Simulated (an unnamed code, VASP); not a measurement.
# Ca7PbS8: results and run times by method

The system is a periodic cell of composition Ca7PbS8. A run at the HSE06 level (64 atoms, 1×1×1 shifted k mesh) needed 39 s in the unnamed code, on one NVIDIA H100 GPU and 4 threads of an AMD EPYC 7R13 (Zen 3).

Cell: 64 atoms, edges of 11.351 Å, angles of 90°, 22.85 Å³ per atom. Single point with forces, populations and analysis of states, computed with the unnamed code. Settings: plane waves to 420 eV with PAW; a 1×1×1 shifted k mesh; no spin polarisation; symmetry off. HSE06 took 39 s on one NVIDIA H100 GPU and 4 threads of an AMD EPYC 7R13 (Zen 3). Result: gap 3.49 eV, largest force 0.033 eV/Å.

A busy host probably lengthened the run of HSE06.

The cell is the same as above. Single point with forces, stress and fields on a grid, run with VASP 6.6.1. Settings: plane waves to 500 eV with PAW (Ca_sv, Pb_d, S); a 1×1×1 shifted k mesh; no spin polarisation; symmetry off. PBEsol result: gap 2.52 eV, pressure 0.1 GPa, largest force 0.044 eV/Å.

The HSE06 run was launched with `dft run in.yaml --threads 4 --pin off --max-ram 42750MiB --runs-dir r --events-out ev --progress --plain --backend cuda --devices 0, --max-vram 37GiB`.

Each time is the wall time of a single run on a host shared with other jobs, which makes it rough. Other jobs may have used the GPU too. The times of the unnamed code are those of a development build of December 2026. Gaps are read on the k mesh, which can miss the band edges. The results hold for the settings shown, and need not be converged.
